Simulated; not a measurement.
# Timings for RuPt2: PBE, RPA@PBE and more

RuPt2 has 3 atoms, and is taken here with a charge of −1 and with spin multiplicity 4, which need not be its ground state. A run at the RPA@PBE/def2-TZVPD level (126 basis functions) needed 13 s, on 4 threads of an Intel Xeon 6975P-C (Granite Rapids), building on an earlier run. Every run below took under a minute.

Neighbour distances: Pt–Pt 2.64 Å, Ru–Pt 2.37 to 2.39 Å. Single points, computed with an electronic-structure code. Settings: def2-TZVPD (126 functions); unrestricted; no search from other starts; core potential; started from an earlier run. Each one ran with 4 threads of an Intel Xeon 6975P-C (Granite Rapids).

| Method | Energy (hartree) | Correlation energy (hartree) | Wall time | Notes |
| --- | --- | --- | --- | --- |
| LDA | −333.13537 | – | 3.8 s |  |
| PBE-D4 | −333.75133 | – | 11 s |  |
| r²SCAN-D4 | −333.75720 | – | 14 s |  |
| B3LYP-D4 | −333.72409 | – | 33 s |  |
| HSE06-D4 | −333.56318 | – | 8.0 s |  |
| r²SCAN0-D4 | −333.54644 | – | 50 s |  |
| RPA@PBE | −332.62751 | −1.86980 | 13 s | no frozen orbitals |

No ratio to PBE-D4 is drawn for the higher levels, because of a start from an earlier run. The highest filled level lies above zero in at least one run, where the extra charge is then held only by the finite basis. ⟨S²⟩ of the unrestricted determinant reaches 4.29, against 3.75 for a pure spin state.

The RPA@PBE run was launched with `dft run in.yaml --threads 4 --pin off --events-out ev --progress --plain --max-ram 3916MiB`.

Each time is the wall time of a single run on a host shared with other jobs, which makes it rough. The program was a development build of December 2026, and later builds may differ in speed. Results belong to these settings; their convergence is not shown here.
